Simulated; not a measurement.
# Timings for Li4Be3As3O12Br: PBE and r²SCAN

The system is a periodic cell of composition Li4Be3As3O12Br. A run at the r²SCAN level (46 atoms, 3×3×3 k mesh) finished in 2.1 min, on 1 thread of an Arm Neoverse V2.

Cell: 46 atoms, space group P-43n, edges of 8.414 Å, angles of 90°, 12.95 Å³ per atom. Single points with forces, stress, populations and field gradients, run with an electronic-structure code. Settings: a 3×3×3 k mesh; no spin polarisation. Each one ran with 1 thread of an Arm Neoverse V2.

| Method | Basis | Gap (eV) | Pressure (GPa) | Largest force (eV/Å) | Wall time |
| --- | --- | --- | --- | --- | --- |
| PBE | PAW, 420 eV | 3.87 | −1.3 | 0.382 | 73 s |
| r²SCAN | PAW, 500 eV | 4.46 | −5.6 | 0.973 | 2.1 min |

No cost ratio is given, since the runs differ in settings.

The r²SCAN run was launched with `dft run input.yaml --threads 1 --pin off --max-ram 2560MiB --backend cpu --events-out ev --progress --plain --runs-dir out`.

Each time is the wall time of a single run on a shared host, where other jobs can slow it. The program was a development build of December 2026, and later builds may differ in speed. Gaps are read on the k mesh, which can miss the band edges. The results hold for the settings shown, and need not be converged.
